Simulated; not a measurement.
# BH3OCl3F at 12 levels of theory: results, times and hardware

BH3OCl3F has 9 atoms, and is taken here as neutral and with spin multiplicity 1. A run at the CCSD(T)/def2-TZVPP level (261 basis functions) finished in 2.5 min, on 8 threads of an Arm Neoverse V2. Every run below took under five minutes.

Neighbour distances: B–Cl 1.79 to 1.88 Å, B–O 1.58 Å, F–H 0.95 Å, O–H 0.97 to 1.00 Å. No bond of normal length joins BH2OCl3 and HF, which come within 1.62 Å. The geometry need not be a minimum. Single points, run with an electronic-structure code. Each run used 8 threads of an Arm Neoverse V2.

| Method | Basis | Energy (hartree) | Correlation energy (hartree) | HOMO–LUMO gap (eV) | Wall time | Notes |
| --- | --- | --- | --- | --- | --- | --- |
| LDA | def2-TZVPP (261 functions) | −1576.69702 | – | – | 0.90 s |  |
| PBE-D4 | def2-TZVPP (261 functions) | −1581.83580 | – | – | 1.4 s |  |
| B97M-V | def2-TZVPP (261 functions) | −1582.19716 | – | – | 5.5 s |  |
| r²SCAN-D4 | def2-TZVPP (261 functions) | −1582.42459 | – | – | 3.0 s |  |
| HF | STO-3G (45 functions) | −1561.86207 | – | – | 0.15 s |  |
| B3LYP-D4 | def2-TZVPP (261 functions) | −1582.66460 | – | – | 2.0 s |  |
| PBE0-D4 | def2-TZVPP (261 functions) | −1581.95088 | – | 8.40 | 2.4 s |  |
| ωB97M-V | def2-TZVPP (261 functions) | −1582.47982 | – | – | 6.0 s |  |
| PBE-QIDH | def2-TZVPP (261 functions) | −1581.67425 | – | – | 3.9 s | 18 frozen orbitals |
| MP2 | def2-QZVPP (471 functions) | −1580.86487 | −1.32763 | – | 13 s | 18 frozen orbitals |
| RPA@PBE | def2-TZVPP (261 functions) | −1581.32391 | −1.90299 | – | 3.5 s | 18 frozen orbitals |
| CCSD(T) | def2-TZVPP (261 functions) | −1580.80189 | −1.31127 | – | 2.5 min | 18 frozen orbitals |

At the same numerical settings on the same kind of machine, PBE-QIDH/def2-TZVPP took about 2.9 times as long as PBE-D4/def2-TZVPP, RPA@PBE/def2-TZVPP about 2.6 times and CCSD(T)/def2-TZVPP about 110 times. No ratio to PBE-D4/def2-TZVPP is drawn for MP2/def2-QZVPP, since the runs differ in settings.

The CCSD(T)/def2-TZVPP run was launched with `dft run in.yaml --threads 8 --pin off --events-out ev --progress --plain --max-ram 19148MiB`.

Times are wall-clock times, each measured once on a shared host, where other jobs can slow it. The times of the program are those of a development build of December 2026. Unless noted, its times include a search for a lower state from other starts. The results hold for the settings shown, and need not be converged.
